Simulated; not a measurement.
# Mg3Cd2Te5 at 2 levels of theory: results, times and hardware

The system is a crystal of composition Mg3Cd2Te5. A run at the r²SCAN level (10 atoms, 8×8×8 k mesh) finished in 7.1 min, on 4 threads of an Intel Xeon at 2.7 GHz. Every run below took under ten minutes.

Cell: 10 atoms, space group I-4m2, edges of 16.673 Å, angles of 164°, 164° and 22.7°, 35.18 Å³ per atom. Single points, computed with an electronic-structure code. Settings: an 8×8×8 k mesh; no spin polarisation. Hardware for each run: 4 threads of an Intel Xeon at 2.7 GHz.

| Method | Basis | Gap (eV) | Pressure (GPa) | Largest force (eV/Å) | Wall time | Notes |
| --- | --- | --- | --- | --- | --- | --- |
| PBE | PAW, 420 eV | 1.45 | – | – | 67 s | started from an earlier run; also analysis of states |
| r²SCAN | PAW, 500 eV | 1.99 | −0.9 | 0.031 | 7.1 min | also forces, stress, bands on a path, DOS, Bader charges, populations and fields on a grid |

No cost ratio is given, since the runs differ in settings.

The r²SCAN run was launched with `dft run input.yaml --threads 4 --pin off --max-ram 8192MiB --backend cpu --events-out ev --progress --plain --runs-dir out`.

Each time is the wall time of a single run on a shared host, where other jobs can slow it. The program was a development build of December 2026, and later builds may differ in speed. Gaps are read on the k mesh, which can miss the band edges. Results belong to these settings; their convergence is not shown here.
